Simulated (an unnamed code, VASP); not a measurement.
# The cost of calculations on Ba2TaMnO6

The system is a crystal of composition Ba2TaMnO6. A relaxation of cell and atoms at the r²SCAN level (10 atoms, 5×5×5 k mesh) took 1.9 min in the unnamed code, on 2 threads of an Arm Neoverse V1, building on an earlier run.

Starting cell: 10 atoms, space group Fm-3m, edges of 5.634 Å, angles of 60°, 12.65 Å³ per atom. Relaxation of cell and atoms, computed with the unnamed code. Further output: DOS, Bader charges, populations and fields on a grid. Settings: plane waves to 500 eV with PAW; a 5×5×5 k mesh; spin-polarised; started from an earlier run. r²SCAN took 1.9 min on 2 threads of an Arm Neoverse V1. Result: relaxed volume 13.29 Å³/atom, no gap, net moment 4.00 μB.

Another cell: 10 atoms, space group Fm-3m, edges of 5.617 Å, angles of 60°, 12.53 Å³ per atom. Single point with forces, stress and populations, computed with VASP 6.6.1. Settings: plane waves to 600 eV with PAW (Ba_sv, Mn_pv, O, Ta_pv); a 5×5×5 k mesh; spin-polarised; symmetry off; PBE+U (U = 3.75 eV on Mn). Result: no gap, pressure 16.4 GPa, largest force 0.749 eV/Å, net moment 4.00 μB.

The forces show that the atoms are well away from equilibrium.

The r²SCAN run was launched with `dft run input.yaml --threads 2 --pin off --max-ram 4096MiB --backend cpu --events-out ev --progress --plain --runs-dir out`.

Times are wall-clock times, each measured once on a host shared with other jobs, which makes it rough. The unnamed code was a development build of December 2026, and later builds may differ in speed. The results hold for the settings shown, and need not be converged.
